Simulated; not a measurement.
# Timings for Ta4PtSi: PBE and r²SCAN

The system is a crystal of composition Ta4PtSi. A run at the r²SCAN level (6 atoms, 8×8×8 k mesh) finished in 18 s, on 1 thread of an AMD EPYC 9R45 (Zen 5). Every run below took under five minutes.

Cell: 6 atoms, space group I422, edges of 5.161 Å, angles of 104.2°, 104.2° and 120.7°, 17.12 Å³ per atom. Single points with forces and stress, run with an electronic-structure code. Settings: an 8×8×8 k mesh; no spin polarisation. Each run used 1 thread of an AMD EPYC 9R45 (Zen 5).

| Method | Basis | Gap (eV) | Pressure (GPa) | Largest force (eV/Å) | Wall time | Notes |
| --- | --- | --- | --- | --- | --- | --- |
| PBE | PAW, 420 eV | none | 0.0 | 0.001 | 1.7 min | also bands on a path, DOS, Bader charges, populations and fields on a grid |
| r²SCAN | PAW, 500 eV | none | −3.4 | 0.064 | 18 s |  |

No cost ratio is given, since the runs differ in settings.

The r²SCAN run was launched with `dft run input.yaml --threads 1 --pin off --max-ram 2560MiB --backend cpu --events-out ev --progress --plain --runs-dir out`.

Times are wall-clock times, each measured once on a host shared with other jobs, which makes it rough. The program was a development build of December 2026, and later builds may differ in speed. The results hold for the settings shown, and need not be converged.
